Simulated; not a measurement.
# The cost of calculations on CH6O2SSi

CH6O2SSi has 11 atoms, and is taken here as neutral and with spin multiplicity 1. A run at the CCSD(T)/def2-TZVPP level (261 basis functions) took 26 s, on 8 threads of an AMD EPYC 9R45 (Zen 5). Every run below took under a minute.

Neighbour distances include: C–S 1.72 Å, Si–C 1.85 Å, C–O 1.31 Å, S–H 1.35 Å. No bond of normal length joins H2O and CH4OSSi, which come within 1.66 Å. The geometry need not be a minimum. Single points, computed with an electronic-structure code. Each run used 8 threads of an AMD EPYC 9R45 (Zen 5).

| Method | Basis | Energy (hartree) | Correlation energy (hartree) | HOMO–LUMO gap (eV) | Wall time | Notes |
| --- | --- | --- | --- | --- | --- | --- |
| BLYP-D4 | def2-TZVPP (261 functions) | −879.87624 | – | – | 0.55 s |  |
| PBE-D4 | def2-TZVPP (261 functions) | −879.38440 | – | – | 0.50 s |  |
| B97M-V | def2-TZVPP (261 functions) | −879.67901 | – | – | 1.4 s |  |
| r²SCAN-D4 | def2-TZVPP (261 functions) | −879.75273 | – | – | 0.90 s |  |
| HF | STO-3G (39 functions) | −867.21163 | – | – | 0.10 s |  |
| B3LYP-D4 | def2-TZVPP (261 functions) | −879.95709 | – | – | 0.70 s |  |
| PBE0-D4 | def2-TZVPP (261 functions) | −879.43588 | – | 3.87 | 0.75 s |  |
| ωB97M-V | def2-TZVPP (261 functions) | −879.78071 | – | – | 1.6 s |  |
| PBE-QIDH | def2-TZVPP (261 functions) | −879.22321 | – | – | 1.4 s | 13 frozen orbitals |
| MP2 | def2-QZVPP (491 functions) | −878.64821 | −1.04559 | – | 5.5 s | 13 frozen orbitals |
| RPA@PBE | def2-TZVPP (261 functions) | −879.08689 | −1.58605 | – | 1.2 s | 13 frozen orbitals |
| CCSD(T) | def2-TZVPP (261 functions) | −878.63297 | −1.05916 | – | 26 s | 13 frozen orbitals |

At the same numerical settings on the same kind of machine, PBE-QIDH/def2-TZVPP took about as long as B97M-V/def2-TZVPP, RPA@PBE/def2-TZVPP about 0.86 times as long and CCSD(T)/def2-TZVPP about 18 times as long. A ratio under one can come from fewer iterations or a quieter host. No ratio to B97M-V/def2-TZVPP is drawn for B3LYP-D4/def2-TZVPP, PBE0-D4/def2-TZVPP or MP2/def2-QZVPP, because of different settings or a very short run.

The CCSD(T)/def2-TZVPP run was launched with `dft run in.yaml --threads 8 --pin off --events-out ev --progress --plain --max-ram 19148MiB`.

Times are wall-clock times, each measured once on a host shared with other jobs, which makes it rough. The times of the program are those of a development build of December 2026. Unless noted, its times include a search for a lower state from other starts. The results hold for the settings shown, and need not be converged.
